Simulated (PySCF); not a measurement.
# C3H12AsGa at 2 levels of theory: results, times and hardware

C3H12AsGa (SMILES CCC[AsH2+][GaH3-]) has 17 atoms, and is taken here as neutral and with spin multiplicity 1. An NMR calculation at the PBE0/pcSseg-1 level (193 basis functions) finished in 24 s in PySCF, on 1 thread of an Arm Neoverse V1. Every run below took under a minute.

Neighbour distances include: Ga–As 2.66 Å, C–As 1.96 Å, C–C 1.52 to 1.53 Å, As–H 1.50 Å. NMR calculations, computed with PySCF 2.14.0 (with in-house routines). Settings: density fitting. Each run used 1 thread of an Arm Neoverse V1.

| Method | Basis | Mean C shielding (ppm) | Mean H shielding (ppm) | HOMO–LUMO gap (eV) | Wall time | Notes |
| --- | --- | --- | --- | --- | --- | --- |
| PBE0 | pcSseg-1 (193 functions) | 159.4 | 29.08 | 7.13 | 24 s |  |
| X3LYP | STO-3G (63 functions) | 206.3 | 28.25 | 3.01 | 9.2 s | continuum solvent, acetone |

No cost ratio is given, since the runs differ in settings.

Times are wall-clock times, each measured once on a host shared with other jobs, which makes it rough. The results hold for the settings shown, and need not be converged.
